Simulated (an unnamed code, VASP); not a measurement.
# What PBE and B3LYP cost for Ag

The system is a crystal of composition Ag. A relaxation of cell and atoms at the B3LYP level (2 atoms, 5×5×3 k mesh) needed 23 s in the unnamed code, on one NVIDIA H100 GPU and 2 threads of an AMD EPYC 7R13 (Zen 3).

Starting cell: 2 atoms, space group P6_3/mmc, edges of 2.930, 2.930 and 4.790 Å, angles of 90°, 90° and 120°, 17.81 Å³ per atom. Relaxations of cell and atoms, computed with the unnamed code. Settings: no spin polarisation.

| Method | Basis | k mesh | Relaxed volume (Å³/atom) | Gap (eV) | Wall time | Hardware | Notes |
| --- | --- | --- | --- | --- | --- | --- | --- |
| BLYP | PAW, 420 eV | 10×10×6 | 19.37 | none | 33 s | 2 threads, AMD EPYC (Zen 3) |  |
| PBE | PAW, 420 eV | 10×10×6 | 17.92 | none | 20 s | 2 threads, AMD EPYC (Zen 3) |  |
| r²SCAN | PAW, 500 eV | 12×12×8 | 17.35 | none | 30 s | 1 thread, Arm Neoverse V2 |  |
| B3LYP | PAW, 420 eV | 5×5×3 | 18.76 | none | 23 s | 1 × NVIDIA H100 + 2 threads, AMD EPYC 7R13 (Zen 3) |  |
| HSE06 | PAW, 420 eV | 5×5×3 | 17.62 | none | 19 s | 1 × NVIDIA H100 + 2 threads, AMD EPYC 7R13 (Zen 3) | also fields on a grid |
| PBE0 | PAW, 420 eV | 5×5×3 | 17.61 | none | 83 s | 1 × NVIDIA H100 + 2 threads, AMD EPYC 7R13 (Zen 3) |  |

No ratio to PBE is drawn for the higher levels, since the runs differ in hardware and settings.

The cell is the same as at the start above. Single points with forces and stress, run with VASP 6.6.1. Settings: plane waves to 520 eV with PAW (Ag); no spin polarisation.

| Method | k mesh | Gap (eV) | Pressure (GPa) | Hardware |
| --- | --- | --- | --- | --- |
| PBEsol | 10×10×6 | none | −6.3 | 1 MPI rank, Intel Xeon Platinum 8259CL (Cascade Lake) |
| r²SCAN | 10×10×6 | none | −2.3 | 1 MPI rank, Intel Xeon Platinum 8259CL (Cascade Lake) |
| PBE0 | 5×5×3 | none | −1.2 | 1 MPI rank, Intel Xeon Platinum 8488C (Sapphire Rapids) |

Each step of the PBE0 (VASP) run was launched with `mpirun -np 1 vasp_std > vasp.out`.

Times are wall-clock times, each measured once on a shared host, where other jobs can slow it. Other jobs may have used the GPU too. The unnamed code was a development build of December 2026, and later builds may differ in speed. The 5×5×3 mesh is coarse, and a denser one would cost more. Results belong to these settings; their convergence is not shown here.
